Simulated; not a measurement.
# C4H5F: results and run times by method

C4H5F (SMILES CC=C=CF) has 10 atoms, and is taken here as neutral and with spin multiplicity 1. A run at the r²SCAN-D4/def2-SVP level (95 basis functions) took 2.1 s, on 2 threads of an Intel Xeon at 2.5 GHz (Skylake/Cascade Lake).

Neighbour distances: C–F 1.36 Å, C–C 1.30 to 1.50 Å, C–H 1.08 to 1.09 Å. Single points, computed with an electronic-structure code. Each one ran with 2 threads of an Intel Xeon at 2.5 GHz (Skylake/Cascade Lake).
- r²SCAN-D4 (def2-SVP, 95 functions; no search from other starts): 2.1 s; energy −254.86662 hartree
- HF (STO-3G, 30 functions): 0.35 s; energy −250.45832 hartree

No ratio is drawn from the two times, since the runs differ in settings.

The r²SCAN-D4/def2-SVP run was launched with `dft run input.yaml --threads 2 --pin off --max-ram 4350MiB --events-out events.jsonl --progress --plain --runs-dir runs`.

Times are wall-clock times, each measured once on a shared host, where other jobs can slow it. The times of the program are those of a development build of December 2026. Unless noted, its times include a search for a lower state from other starts. The results hold for the settings shown, and need not be converged.
